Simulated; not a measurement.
# SiPNH2 at 3 levels of theory: results, times and hardware

SiPNH2 (SMILES N1[Si]#[PH]1) has 5 atoms, and is taken here as neutral and with spin multiplicity 1. A run at the CCSD(T)/def2-TZVPP level (143 basis functions) finished in 33 s, on 1 thread of an Intel Xeon at 2.5 GHz (Skylake/Cascade Lake). Every run below took under a minute.

Neighbour distances include: Si–P 2.34 Å, P–N 1.80 Å, Si–N 1.69 Å, P–H 1.45 Å. Single points, computed with an electronic-structure code. Hardware for each run: 1 thread of an Intel Xeon at 2.5 GHz (Skylake/Cascade Lake).
- PBE0 (def2-TZVPD, 141 functions; also forces): 9.0 s; energy −686.50200 hartree, HOMO–LUMO gap 4.48 eV, dipole 1.59 D
- CCSD(T) (def2-TZVPP, 143 functions; 11 frozen orbitals): 33 s; energy −685.80411 hartree, correlation energy −0.51009 hartree

No cost ratio is given, since the runs differ in settings.

Another geometry was used too. Neighbour distances include: Si–P 2.26 Å, P–N 1.75 Å, Si–N 1.71 Å, P–H 1.42 Å. Single point, run with an electronic-structure code. Settings: def2-SVP (60 functions); no search from other starts. r²SCAN-D4 took 4.2 s on 1 thread of an Intel Xeon at 2.5 GHz (Skylake/Cascade Lake). Result: energy −686.44216 hartree.

A busy host probably lengthened the run of r²SCAN-D4.

The CCSD(T)/def2-TZVPP run was launched with `dft run input.yaml --threads 1 --pin off --max-ram 2610MiB --events-out events.jsonl --progress --plain --runs-dir runs`.

Each time is the wall time of a single run on a host shared with other jobs, which makes it rough. The program was a development build of December 2026, and later builds may differ in speed. Unless noted, its times include a search for a lower state from other starts. Results belong to these settings; their convergence is not shown here.
